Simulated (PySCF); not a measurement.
# What B97-D and B3LYP cost for C5H7FN2

C5H7FN2 (SMILES CN=CCC(F)C#N) has 15 atoms, and is taken here as neutral and with spin multiplicity 1. A run at the B3LYP/def2-SVP level (147 basis functions) needed 20 s in PySCF, on 1 thread of an AMD EPYC. Every run below took under a minute.

Neighbour distances: C–F 1.38 Å, C–N 1.14 to 1.43 Å, C–C 1.45 to 1.53 Å, C–H 1.09 to 1.10 Å. Single points, run with PySCF 2.14.0 (with in-house routines). Settings: density fitting. Each run used 1 thread of an AMD EPYC.

| Method | Basis | Energy (hartree) | HOMO–LUMO gap (eV) | Dipole (D) | Wall time | Notes |
| --- | --- | --- | --- | --- | --- | --- |
| B97-D | cc-pVDZ (147 functions) | −403.78277 | 4.80 | 4.17 | 35 s |  |
| B3LYP | def2-SVP (147 functions) | −403.74672 | 6.89 | 5.33 | 20 s | continuum solvent, dichloromethane |

No ratio is drawn from the two times, since the runs differ in settings.

Each time is the wall time of a single run on a host shared with other jobs, which makes it rough. Results belong to these settings; their convergence is not shown here.
